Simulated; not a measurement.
# Timings for Ru3Pt: PBE, RPA@PBE and more

Ru3Pt has 4 atoms, and is taken here as neutral and with spin multiplicity 5, which need not be its ground state. A run at the RPA@PBE/def2-TZVP level (160 basis functions) needed 23 s, on 4 threads of an Arm Neoverse N1, building on an earlier run. Every run below took under five minutes.

Neighbour distances: Ru–Pt 2.45 to 3.09 Å, Ru–Ru 2.27 to 2.57 Å. Single points, computed with an electronic-structure code. Settings: def2-TZVP (160 functions); unrestricted; no search from other starts; core potential; started from an earlier run. Each one ran with 4 threads of an Arm Neoverse N1.

| Method | Energy (hartree) | Correlation energy (hartree) | Wall time | Notes |
| --- | --- | --- | --- | --- |
| PBE-D4 | −404.18875 | – | 13 s |  |
| revPBE-D4 | −404.33796 | – | 12 s |  |
| r²SCAN-D4 | −404.19263 | – | 34 s |  |
| HF | −400.62836 | – | 28 s |  |
| PBE0-D4 | −403.92510 | – | 38 s |  |
| r²SCAN0-D4 | −403.90289 | – | 86 s |  |
| r²SCANh-D4 | −404.07332 | – | 78 s |  |
| MP2 | −402.41263 | −1.78427 | 30 s | no frozen orbitals |
| RPA@PBE | −403.03625 | −2.73622 | 23 s | no frozen orbitals |

No ratio to PBE-D4 is drawn for the higher levels, because of a start from an earlier run. ⟨S²⟩ of the unrestricted determinant reaches 8.69, against 6.00 for a pure spin state.

The RPA@PBE run was launched with `dft run in.yaml --threads 4 --pin off --events-out ev --progress --plain --max-ram 3916MiB`.

Each time is the wall time of a single run on a host shared with other jobs, which makes it rough. The times of the program are those of a development build of December 2026. Results belong to these settings; their convergence is not shown here.
